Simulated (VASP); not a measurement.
# Timings for HfVF6: PBEsol and r²SCAN

The system is a crystal of composition HfVF6. A run at the r²SCAN level (8 atoms, 8×8×8 k mesh) finished in 36 min in VASP, with 1 MPI rank on an Intel Xeon.

Cell: 8 atoms, space group R-3m, edges of 5.586 Å, angles of 90°, 120° and 60°, 15.41 Å³ per atom. Single points with forces and stress, run with VASP 6.6.1. Settings: no spin polarisation.

| Method | Basis | k mesh | Gap (eV) | Pressure (GPa) | Largest force (eV/Å) | Wall time | Hardware | Notes |
| --- | --- | --- | --- | --- | --- | --- | --- | --- |
| PBEsol | PAW (F, Hf_pv, V_sv), 600 eV | 5×5×5 | none | 2.0 | 3.056 | 3.7 min | 1 MPI rank, Intel Xeon Platinum 8481C (Sapphire Rapids) | also fields on a grid |
| r²SCAN | PAW (F, Hf_pv, V_sv), 660 eV | 8×8×8 | none | 3.2 | 3.372 | 36 min | 1 MPI rank, Intel Xeon |  |

No cost ratio is given, since the runs differ in hardware and settings. The forces show that the atoms are well away from equilibrium. The time of r²SCAN includes a first step with PBE, which took 7.7 min.

Each step of the r²SCAN run was launched with `mpirun -np 1 vasp_std > vasp.out`.

Times are wall-clock times, each measured once on a host shared with other jobs, which makes it rough. Results belong to these settings; their convergence is not shown here.
